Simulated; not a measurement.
# The cost of calculations on Ga3Al13O24

The system is a periodic cell of composition Ga3Al13O24. A run at the r²SCAN level (120 atoms, 1×1×1 shifted k mesh) finished in 8.6 s, on one NVIDIA GB300 GPU and 8 threads of an Arm Neoverse V2. Every run below took under ten seconds.

Cell: 120 atoms, space group P1, edges of 11.896, 8.827 and 11.333 Å, angles of 90°, 104° and 90°, 9.62 Å³ per atom. Single points with forces, populations and analysis of states, computed with an electronic-structure code. Settings: a 1×1×1 shifted k mesh; no spin polarisation; symmetry off. Hardware for each run: one NVIDIA GB300 GPU and 8 threads of an Arm Neoverse V2.

| Method | Basis | Gap (eV) | Largest force (eV/Å) | Wall time |
| --- | --- | --- | --- | --- |
| PBE | PAW, 420 eV | 3.48 | 14.231 | 5.2 s |
| r²SCAN | PAW, 500 eV | 4.14 | 14.397 | 8.6 s |

No cost ratio is given, since the runs differ in settings. The forces show that the atoms are well away from equilibrium.

The r²SCAN run was launched with `dft run in.yaml --threads 8 --pin off --max-ram 118750MiB --runs-dir r --events-out ev --progress --plain --backend cuda --devices 0,`.

Times are wall-clock times, each measured once on a host shared with other jobs, which makes it rough. Other jobs may have used the GPU too. The program was a development build of December 2026, and later builds may differ in speed. Gaps are read on the k mesh, which can miss the band edges. The 1×1×1 mesh is coarse, and a denser one would cost more. Results belong to these settings; their convergence is not shown here.
